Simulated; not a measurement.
# How long does r²SCAN take for Zr4H?

The system is a crystal of composition Zr4H. A run at the r²SCAN level (5 atoms, 8×8×8 k mesh) needed 86 s, on 1 thread of an Arm Neoverse V1. Every run below took under five minutes.

Cell: 5 atoms, space group Pm-3m, edges of 4.549 Å, angles of 90°, 18.82 Å³ per atom. Single points with forces, stress, bands on a path, DOS, Bader charges, populations and fields on a grid, run with an electronic-structure code. Settings: an 8×8×8 k mesh; no spin polarisation. Hardware for each run: 1 thread of an Arm Neoverse V1.
- PBE (plane waves to 420 eV with PAW): 44 s; no gap, pressure 0.0 GPa
- r²SCAN (plane waves to 500 eV with PAW): 86 s; no gap, pressure 0.3 GPa

No cost ratio is given, since the runs differ in settings.

The r²SCAN run was launched with `dft run input.yaml --threads 1 --pin off --max-ram 2560MiB --backend cpu --events-out ev --progress --plain --runs-dir out`.

Each time is the wall time of a single run on a host shared with other jobs, which makes it rough. The times of the program are those of a development build of December 2026. Results belong to these settings; their convergence is not shown here.
